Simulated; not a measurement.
# GdAg2Si2: results and run times by method

The system is a crystal of composition GdAg2Si2. A relaxation of cell and atoms at the r²SCAN level (5 atoms, 6×6×6 k mesh) took 35 s, on 8 threads of an Arm Neoverse V2. Every run below took under five minutes.

Starting cell: 5 atoms, space group I4/mmm, edges of 6.167 Å, angles of 140.7°, 140.7° and 56.7°, 18.64 Å³ per atom. Relaxations of cell and atoms, run with an electronic-structure code. Further output: populations. Settings: a 6×6×6 k mesh; spin-polarised.
- PBE (plane waves to 420 eV with PAW): 1.7 min on 4 threads of an AMD EPYC (Zen 3); relaxed volume 18.86 Å³/atom, no gap, net moment 6.96 μB
- PBEsol (plane waves to 420 eV with PAW): 14 s on 8 threads of an Arm Neoverse V2; relaxed volume 18.06 Å³/atom, no gap, net moment 6.96 μB
- r²SCAN (plane waves to 500 eV with PAW): 35 s on 8 threads of an Arm Neoverse V2; relaxed volume 18.57 Å³/atom, no gap, net moment 7.09 μB

No ratio to PBE is drawn for r²SCAN, since the runs differ in hardware and settings.

The r²SCAN run was launched with `dft run input.yaml --threads 8 --pin off --max-ram 14336MiB --backend cpu --events-out ev --progress --plain --runs-dir out`.

Each time is the wall time of a single run on a host shared with other jobs, which makes it rough. The times of the program are those of a development build of December 2026. With spin, its times can include a search for a lower state. Some runs may not have reached the lowest state. The results hold for the settings shown, and need not be converged.
